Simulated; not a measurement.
# What PBEsol and r²SCAN cost for Rb2ZrF6

The system is a crystal of composition Rb2ZrF6. A relaxation of cell and atoms at the r²SCAN+rVV10 level (9 atoms, 6×6×4 k mesh) needed 1.8 min, on 4 threads of an Arm Neoverse V2. Every run below took under five minutes.

Starting cell: 9 atoms, space group C2/m, edges of 6.920, 6.920 and 7.291 Å, angles of 116.2°, 116.2° and 32.3°, 18.44 Å³ per atom. Relaxation of cell and atoms, run with an electronic-structure code. Settings: plane waves to 500 eV with PAW; a 6×6×4 k mesh; no spin polarisation. r²SCAN+rVV10 took 1.8 min on 4 threads of an Arm Neoverse V2. Result: relaxed volume 18.26 Å³/atom, gap 6.23 eV.

Starting cell: 9 atoms, space group C2/m, edges of 5.666, 5.666 and 7.649 Å, angles of 102.3°, 102.3° and 40.1°, 17.11 Å³ per atom. Relaxation of cell and atoms, run with an electronic-structure code. Settings: plane waves to 420 eV with PAW; a 6×6×4 k mesh; no spin polarisation. PBEsol took 2.5 min on 4 threads of an Arm Neoverse V2. Result: relaxed volume 18.44 Å³/atom, gap 5.61 eV.

The r²SCAN+rVV10 run was launched with `dft run input.yaml --threads 4 --pin off --max-ram 4608MiB --backend cpu --events-out ev --progress --plain --runs-dir out`.

Each time is the wall time of a single run on a shared host, where other jobs can slow it. The times of the program are those of a development build of December 2026. Gaps are read on the k mesh, which can miss the band edges. The results hold for the settings shown, and need not be converged.
